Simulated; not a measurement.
# CsTlCl2: results and run times by method

The system is a crystal of composition CsTlCl2. A relaxation of cell and atoms at the r²SCAN+rVV10 level (4 atoms, 6×6×6 k mesh) finished in 56 s, on 2 threads of an AMD EPYC 9R45 (Zen 5). Every run below took under five minutes.

Starting cell: 4 atoms, space group R-3m, edges of 9.734 Å, angles of 30.4°, 52.39 Å³ per atom. Relaxation of cell and atoms, computed with an electronic-structure code. Settings: plane waves to 500 eV with PAW; a 6×6×6 k mesh; no spin polarisation. r²SCAN+rVV10 took 56 s on 2 threads of an AMD EPYC 9R45 (Zen 5). Result: relaxed volume 50.69 Å³/atom, gap 2.17 eV.

Starting cell: 8 atoms, edges of 9.828, 9.681 and 19.501 Å, angles of 30.4°, 30.9° and 30.7°, 53.45 Å³ per atom. Relaxation of cell and atoms, computed with an electronic-structure code. Further output: fields on a grid. Settings: plane waves to 420 eV with PAW; a 4×4×2 k mesh; no spin polarisation. PBEsol took 2.4 min on 2 threads of an AMD EPYC 9R45 (Zen 5). Result: relaxed volume 36.03 Å³/atom, gap 3.36 eV.

The r²SCAN+rVV10 run was launched with `dft run input.yaml --threads 2 --pin off --max-ram 2211MiB --backend cpu --events-out ev --progress --plain --runs-dir out`.

Times are wall-clock times, each measured once on a shared host, where other jobs can slow it. The times of the program are those of a development build of December 2026. Gaps are read on the k mesh, which can miss the band edges. Results belong to these settings; their convergence is not shown here.
